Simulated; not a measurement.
# The cost of calculations on KI2

KI2 has 3 atoms, and is taken here with a charge of +1 and with spin multiplicity 1. A run at the CCSD(T)/def2-TZVPP level (133 basis functions) finished in 14 s, on 4 threads of an Arm Neoverse V2, building on an earlier run.

Neighbour distances: I–I 3.30 Å, K–I 3.26 Å. Single points, run with an electronic-structure code. Settings: no search from other starts; core potential; started from an earlier run. Hardware for each run: 4 threads of an Arm Neoverse V2.

| Method | Basis | Energy (hartree) | Correlation energy (hartree) | HOMO–LUMO gap (eV) | Wall time | Notes |
| --- | --- | --- | --- | --- | --- | --- |
| PBE-D4 | def2-TZVP (133 functions) | −1194.92182 | – | 0.45 | 1.0 s |  |
| r²SCAN-D4 | def2-TZVP (133 functions) | −1195.35336 | – | 0.64 | 2.7 s |  |
| PBE0-D4 | def2-TZVP (133 functions) | −1195.01216 | – | 2.23 | 1.6 s |  |
| CCSD(T) | def2-TZVPP (133 functions) | −1193.43762 | −1.13444 | – | 14 s | 13 frozen orbitals |

No ratio to PBE-D4/def2-TZVP is drawn for r²SCAN-D4/def2-TZVP, PBE0-D4/def2-TZVP or CCSD(T)/def2-TZVPP, because of different settings or a start from an earlier run.

The CCSD(T)/def2-TZVPP run was launched with `dft run in.yaml --threads 4 --pin off --events-out ev --progress --plain --max-ram 3916MiB`.

Each time is the wall time of a single run on a host shared with other jobs, which makes it rough. The times of the program are those of a development build of December 2026. The results hold for the settings shown, and need not be converged.
